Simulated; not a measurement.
# The cost of calculations on C6H5CoO3

C6H5CoO3 has 15 atoms, and is taken here as neutral and with spin multiplicity 1. A run at the CCSD(T)/def2-SVP level (182 basis functions) took 3.4 min, on 4 threads of an AMD EPYC 7B13 (Zen 3), building on an earlier run. Every run below took under five minutes.

Neighbour distances: Co–C 1.76 to 2.09 Å, C–O 1.15 Å, C–C 1.42 Å, C–H 1.09 Å. Single points, computed with an electronic-structure code. Settings: no search from other starts; started from an earlier run. Each run used 4 threads of an AMD EPYC 7B13 (Zen 3).

| Method | Basis | Energy (hartree) | Correlation energy (hartree) | HOMO–LUMO gap (eV) | Dipole (D) | Wall time | Notes |
| --- | --- | --- | --- | --- | --- | --- | --- |
| PBE-D4 | def2-TZVP (354 functions) | −1839.65365 | – | 3.17 | 2.47 | 7.5 s | also forces |
| B97M-V | def2-TZVP (354 functions) | −1839.98829 | – | 3.48 | – | 21 s |  |
| r²SCAN-D4 | def2-TZVP (354 functions) | −1840.12446 | – | 3.45 | – | 11 s |  |
| BHLYP-D4 | def2-TZVP (354 functions) | −1839.94354 | – | 8.17 | – | 15 s |  |
| PBE0-D4 | def2-TZVP (354 functions) | −1839.57762 | – | 5.68 | – | 13 s |  |
| MP2 | def2-TZVP (354 functions) | −1838.61042 | −2.53060 | – | – | 32 s | 14 frozen orbitals |
| RPA@PBE | def2-TZVP (354 functions) | −1839.42824 | −3.55618 | – | – | 20 s | 14 frozen orbitals |
| CCSD(T) | def2-SVP (182 functions) | −1837.37910 | −2.02131 | – | – | 3.4 min | 14 frozen orbitals |

No ratio to PBE-D4/def2-TZVP is drawn for the higher levels, since the runs differ in settings. The T1 diagnostic reaches 0.051, so coupled cluster is less dependable here than usual.

The CCSD(T)/def2-SVP run was launched with `dft run in.yaml --threads 4 --pin off --events-out ev --progress --plain --max-ram 4787MiB`.

Each time is the wall time of a single run on a host shared with other jobs, which makes it rough. The program was a development build of December 2026, and later builds may differ in speed. The results hold for the settings shown, and need not be converged.
